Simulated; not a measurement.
# GeH5O2Cl: results and run times by method

GeH5O2Cl has 9 atoms, and is taken here as neutral and with spin multiplicity 1. A geometry optimisation at the B3LYP-D4/def2-SVP level (103 basis functions) took 21 s, on 2 threads of an Intel Xeon Platinum 8488C (Sapphire Rapids). Every run below took under a minute.

Neighbour distances at the start: Ge–O 1.78 Å, Ge–H 1.52 to 1.55 Å, Cl–H 1.34 Å, O–H 0.97 Å. No bond of normal length joins GeH4O2 and HCl, which come within 2.20 Å. Geometry optimisation, run with an electronic-structure code. Settings: def2-SVP (103 functions). B3LYP-D4 took 21 s on 2 threads of an Intel Xeon Platinum 8488C (Sapphire Rapids). Result: energy −2690.24612 hartree, dipole 4.98 D.

Neighbour distances at the start: Ge–O 1.77 to 1.78 Å, Ge–H 1.53 to 1.55 Å, Cl–H 1.34 Å, O–H 0.97 Å. No bond of normal length joins GeH4O2 and HCl, which come within 1.86 Å. Geometry optimisation, run with an electronic-structure code. Settings: def2-SVP (103 functions). r²SCAN-D4 took 32 s on 4 threads of an Arm Neoverse V1. Result: energy −2690.07573 hartree, dipole 2.53 D.

The B3LYP-D4 run was launched with `dft run input.yaml --threads 2 --pin off --max-ram 3072MiB --backend cpu --events-out ev --progress --plain --runs-dir out`.

Each time is the wall time of a single run on a shared host, where other jobs can slow it. The times of the program are those of a development build of December 2026. Unless noted, its times include a search for a lower state from other starts. Results belong to these settings; their convergence is not shown here.
